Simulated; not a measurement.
# What r²SCAN and PBE0 cost for CHCuFGaO

CHCuFGaO has 6 atoms, and is taken here as neutral and with spin multiplicity 3, which need not be its ground state. A run at the PBE0/def2-TZVPD level (228 basis functions) took 34 s, on 2 threads of an Arm Neoverse V1. Every run below took under a minute.

Neighbour distances include: Cu–Ga 2.76 Å, Ga–F 1.95 Å, Cu–F 1.97 Å, Cu–C 1.78 Å. Single point, computed with an electronic-structure code. Settings: def2-TZVPD (228 functions); unrestricted. PBE0 took 34 s on 2 threads of an Arm Neoverse V1. Result: energy −3778.49058 hartree.

Another geometry was used too. Neighbour distances include: Cu–Ga 2.79 Å, Ga–F 2.01 Å, Cu–F 1.93 Å, Cu–C 2.19 Å. Single point, computed with an electronic-structure code. Settings: def2-SVP (110 functions); unrestricted; no search from other starts. r²SCAN-D4 took 8.4 s on 2 threads of an Arm Neoverse V1. Result: energy −3778.31173 hartree.

The PBE0/def2-TZVPD run was launched with `dft run input.yaml --threads 2 --pin off --max-ram 4350MiB --events-out events.jsonl --progress --plain --runs-dir runs`.

Each time is the wall time of a single run on a shared host, where other jobs can slow it. The program was a development build of December 2026, and later builds may differ in speed. Unless noted, its times include a search for a lower state from other starts. The results hold for the settings shown, and need not be converged.
